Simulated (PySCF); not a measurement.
C4H2F3O2: results and run times by method

C4H2F3O2 (SMILES O=C([O-])C(F)=CC(F)F) has 11 atoms, and is taken here with a charge of −1 and with spin multiplicity 1. An NMR calculation at the PBE0/pcSseg-1 level (163 basis functions) needed 23 s in PySCF, on 1 thread of an Intel Xeon Platinum 8488C (Sapphire Rapids). Every run below took under a minute.

Neighbour distances: C–F 1.36 to 1.37 Å, C–O 1.23 Å, C–C 1.33 to 1.60 Å, C–H 1.08 to 1.10 Å. NMR calculations, computed with PySCF 2.14.0 (with in-house routines). Settings: pcSseg-1 (163 functions); density fitting. Each run used 1 thread of an Intel Xeon Platinum 8488C (Sapphire Rapids).

Method  Mean C shielding (ppm)  Mean H shielding (ppm)  HOMO–LUMO gap (eV)  Wall time  Notes
OPBE    52.7                    25.25                   3.05                25 s
PBE0    44.9                    25.35                   5.61                23 s       also field gradients

No ratio is drawn from the two times, since the runs differ in settings.

Times are wall-clock times, each measured once on a shared host, where other jobs can slow it. The results hold for the settings shown, and need not be converged.
